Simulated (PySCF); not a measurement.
# The cost of calculations on C4H5N4S

C4H5N4S (SMILES C=Nc1n[n-]c(SC)n1) has 14 atoms, and is taken here with a charge of −1 and with spin multiplicity 1. A run at the PBE0/def2-SVP level (155 basis functions) took 8.0 s in PySCF, on 1 thread of an Arm Neoverse V2. Every run below took under a minute.

Neighbour distances: C–S 1.76 to 1.82 Å, N–N 1.33 Å, C–N 1.27 to 1.37 Å, C–H 1.08 to 1.09 Å. Single point, computed with PySCF 2.14.0 (with in-house routines). Settings: def2-SVP (155 functions); density fitting; continuum solvent, acetone. PBE0 took 8.0 s on 1 thread of an Arm Neoverse V2. Result: energy −771.76293 hartree, HOMO–LUMO gap 4.71 eV.

The geometry is the same as above. NMR calculation, run with PySCF 2.14.0 (with in-house routines). Settings: pcSseg-1 (185 functions); density fitting; continuum solvent, acetone. KT3 took 15 s on 1 thread of an Arm Neoverse V2. Result: mean C shielding 68.4 ppm, mean H shielding 27.11 ppm, HOMO–LUMO gap 2.84 eV.

Times are wall-clock times, each measured once on a host shared with other jobs, which makes it rough. The results hold for the settings shown, and need not be converged.
